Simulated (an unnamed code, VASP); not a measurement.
# How long does HSE06 take for LuInO3?

The system is a crystal of composition LuInO3. A run at the HSE06 level (5 atoms, 4×4×4 k mesh) needed 18 s in the unnamed code, on 4 threads of an Arm Neoverse V2.

Cell: 5 atoms, space group Pm-3m, edges of 4.068 Å, angles of 90°, 13.46 Å³ per atom. Single points with forces and stress, computed with the unnamed code. Settings: plane waves to 420 eV with PAW; a 4×4×4 k mesh; no spin polarisation. Each one ran with 4 threads of an Arm Neoverse V2.

| Method | Gap (eV) | Pressure (GPa) | Wall time | Notes |
| --- | --- | --- | --- | --- |
| PBEsol | 0.70 | −0.3 | 0.83 s |  |
| HSE06 | 2.17 | −0.3 | 18 s | also fields on a grid |

No ratio is drawn from the two times, since the runs differ in settings. The gap is 1.47 eV wider with HSE06 than with PBEsol.

Starting cell: 5 atoms, space group Pm-3m, edges of 4.065 Å, angles of 90°, 13.43 Å³ per atom. Relaxation of cell and atoms, computed with VASP 6.6.1. Settings: plane waves to 660 eV with PAW (In_d, Lu, O); a 6×6×6 k mesh; no spin polarisation; r²SCAN+rVV10. Result: relaxed volume 13.42 Å³/atom, gap 1.44 eV.

r²SCAN+rVV10 includes a first relaxation with PBE.

The HSE06 run was launched with `dft run input.yaml --threads 4 --pin off --max-ram 4608MiB --backend cpu --events-out ev --progress --plain --runs-dir out`.

Times are wall-clock times, each measured once on a shared host, where other jobs can slow it. The times of the unnamed code are those of a development build of December 2026. Gaps are read on the k mesh, which can miss the band edges. Results belong to these settings; their convergence is not shown here.
